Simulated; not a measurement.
# LiNH2S2O: results and run times by method

LiNH2S2O has 7 atoms, and is taken here as neutral and with spin multiplicity 1. A run at the r²SCAN-D4/def2-SVP level (83 basis functions) needed 1.8 s, on 2 threads of an Arm Neoverse V1. Every run below took under ten seconds.

Neighbour distances include: S–S 2.35 Å, S–O 1.45 Å, N–S 1.59 Å, Li–S 2.39 to 2.61 Å. Single points, run with an electronic-structure code. Hardware for each run: 2 threads of an Arm Neoverse V1.

| Method | Basis | Energy (hartree) | Wall time | Notes |
| --- | --- | --- | --- | --- |
| r²SCAN-D4 | def2-SVP (83 functions) | −934.60508 | 1.8 s | no search from other starts |
| HF | STO-3G (35 functions) | −922.28313 | 0.14 s |  |

No cost ratio is given, since the runs differ in settings.

The r²SCAN-D4/def2-SVP run was launched with `dft run input.yaml --threads 2 --pin off --max-ram 4350MiB --events-out events.jsonl --progress --plain --runs-dir runs`.

Times are wall-clock times, each measured once on a shared host, where other jobs can slow it. The times of the program are those of a development build of December 2026. Unless noted, its times include a search for a lower state from other starts. The results hold for the settings shown, and need not be converged.
